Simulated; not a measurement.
# AgSnSi at 2 levels of theory: results, times and hardware

AgSnSi (SMILES [Ag][Si]#[Sn+]) has 3 atoms, and is taken here with a charge of +1 and with spin multiplicity 1. A run at the r²SCAN-D4/def2-SVP level (75 basis functions) needed 4.5 s, on 1 thread of an Intel Xeon at 2.5 GHz (Skylake/Cascade Lake).

Neighbour distances: Sn–Si 2.68 Å, Ag–Si 2.53 Å. Single points, run with an electronic-structure code. Each one ran with 1 thread of an Intel Xeon at 2.5 GHz (Skylake/Cascade Lake).

| Method | Basis | Energy (hartree) | Wall time | Notes |
| --- | --- | --- | --- | --- |
| r²SCAN-D4 | def2-SVP (75 functions) | −650.45675 | 4.5 s | no search from other starts; core potential |
| HF | STO-3G (63 functions) | −11395.19010 | 16 s |  |

No ratio is drawn from the two times, since the runs differ in settings.

The r²SCAN-D4/def2-SVP run was launched with `dft run input.yaml --threads 1 --pin off --max-ram 2610MiB --events-out events.jsonl --progress --plain --runs-dir runs`.

Each time is the wall time of a single run on a shared host, where other jobs can slow it. The program was a development build of December 2026, and later builds may differ in speed. Unless noted, its times include a search for a lower state from other starts. The results hold for the settings shown, and need not be converged.
